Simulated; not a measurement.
# What PBE and CCSD(T) cost for CH9GePSi

CH9GePSi (SMILES C[SiH2][GeH2][PH2]) has 13 atoms, and is taken here as neutral and with spin multiplicity 1. A run at the CCSD(T)/def2-TZVPP level (289 basis functions) took 12 min, on 4 threads of an AMD EPYC.

Neighbour distances include: Ge–P 2.33 Å, Ge–Si 2.38 Å, Si–C 1.88 Å, Ge–H 1.54 Å. Single points, computed with an electronic-structure code. Each one ran with 4 threads of an AMD EPYC.

| Method | Basis | Energy (hartree) | Correlation energy (hartree) | HOMO–LUMO gap (eV) | Dipole (D) | Wall time | Notes |
| --- | --- | --- | --- | --- | --- | --- | --- |
| PBE-D4 | def2-TZVPP (289 functions) | −2750.73264 | – | 5.40 | 1.27 | 11 s | also forces |
| r²SCAN-D4 | def2-TZVPP (289 functions) | −2751.33144 | – | 5.91 | 1.32 | 18 s | also forces |
| B3LYP-D4 | def2-TZVPP (289 functions) | −2751.53322 | – | 6.85 | 1.22 | 25 s | also forces |
| PBE0-D4 | def2-TZVPP (289 functions) | −2750.86025 | – | 7.28 | – | 17 s |  |
| ωB97X-V | def2-TZVPP (289 functions) | −2751.11848 | – | 11.46 | – | 39 s |  |
| B2PLYP | def2-TZVPP (289 functions) | −2750.75438 | – | – | – | 32 s | 20 frozen orbitals |
| MP2 | def2-QZVPP (556 functions) | −2749.28546 | −1.02628 | – | – | 2.0 min | 20 frozen orbitals |
| CCSD(T) | def2-TZVPP (289 functions) | −2749.02058 | −0.82395 | – | – | 12 min | 20 frozen orbitals |

With matching settings and hardware, r²SCAN-D4/def2-TZVPP took about 1.7 times as long as PBE-D4/def2-TZVPP, and B3LYP-D4/def2-TZVPP about 2.3 times. No ratio to PBE-D4/def2-TZVPP is drawn for the other higher levels, since the runs differ in settings.

The CCSD(T)/def2-TZVPP run was launched with `dft run in.yaml --threads 4 --pin off --events-out ev --progress --plain --max-ram 10444MiB`.

Times are wall-clock times, each measured once on a host shared with other jobs, which makes it rough. The times of the program are those of a development build of December 2026. Unless noted, its times include a search for a lower state from other starts. The results hold for the settings shown, and need not be converged.
